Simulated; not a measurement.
# How long does r²SCAN take for Si3H2?

Si3H2 (SMILES [SiH][Si]#[SiH]) has 5 atoms, and is taken here as neutral and with spin multiplicity 3, which need not be its ground state. A run at the r²SCAN-D4/def2-SVP level (64 basis functions) finished in 1.6 s, on 1 thread of an Intel Xeon 6975P-C (Granite Rapids). Every run below took under ten seconds.

Neighbour distances: Si–Si 2.21 to 2.22 Å, Si–H 1.53 Å. Single points, computed with an electronic-structure code. Settings: unrestricted. Each run used 1 thread of an Intel Xeon 6975P-C (Granite Rapids).

| Method | Basis | Energy (hartree) | Wall time | Notes |
| --- | --- | --- | --- | --- |
| r²SCAN-D4 | def2-SVP (64 functions) | −869.16572 | 1.6 s | no search from other starts |
| HF | STO-3G (29 functions) | −857.74019 | 0.58 s |  |

No ratio is drawn from the two times, since the runs differ in settings. ⟨S²⟩ of the unrestricted determinant reaches 2.23, against 2.00 for a pure spin state.

The r²SCAN-D4/def2-SVP run was launched with `dft run input.yaml --threads 1 --pin off --max-ram 2610MiB --events-out events.jsonl --progress --plain --runs-dir runs`.

Times are wall-clock times, each measured once on a shared host, where other jobs can slow it. The program was a development build of December 2026, and later builds may differ in speed. Unless noted, its times include a search for a lower state from other starts. The results hold for the settings shown, and need not be converged.
